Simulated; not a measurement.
# Timings for GeSiH2O: r²SCAN, CCSD(T) and more

GeSiH2O has 5 atoms, and is taken here as neutral and with spin multiplicity 1. A run at the CCSD(T)/def2-TZVPP level (149 basis functions) took 23 s, on 2 threads of an Arm Neoverse V1. Every run below took under a minute.

Neighbour distances: Ge–O 1.78 Å, Si–O 1.63 Å, Ge–H 1.61 Å, Si–H 1.54 Å. Single points, computed with an electronic-structure code. Hardware for each run: 2 threads of an Arm Neoverse V1.

| Method | Basis | Energy (hartree) | Correlation energy (hartree) | HOMO–LUMO gap (eV) | Dipole (D) | Wall time | Notes |
| --- | --- | --- | --- | --- | --- | --- | --- |
| PBE0 | def2-TZVPD (155 functions) | −2442.47418 | – | 3.72 | 1.16 | 3.3 s | also forces |
| CCSD(T) | def2-TZVPP (149 functions) | −2440.96824 | −0.61064 | – | – | 23 s | 15 frozen orbitals |

No ratio is drawn from the two times, since the runs differ in settings.

Another geometry was used too. Neighbour distances: Ge–O 1.73 Å, Si–O 1.62 Å, Ge–H 1.71 Å, Si–H 1.49 Å. Single point, run with an electronic-structure code. Settings: def2-SVP (74 functions); no search from other starts. r²SCAN-D4 took 1.1 s on 2 threads of an Arm Neoverse V1. Result: energy −2442.40339 hartree.

The CCSD(T)/def2-TZVPP run was launched with `dft run input.yaml --threads 2 --pin off --max-ram 4350MiB --events-out events.jsonl --progress --plain --runs-dir runs`.

Each time is the wall time of a single run on a shared host, where other jobs can slow it. The times of the program are those of a development build of December 2026. Unless noted, its times include a search for a lower state from other starts. The results hold for the settings shown, and need not be converged.
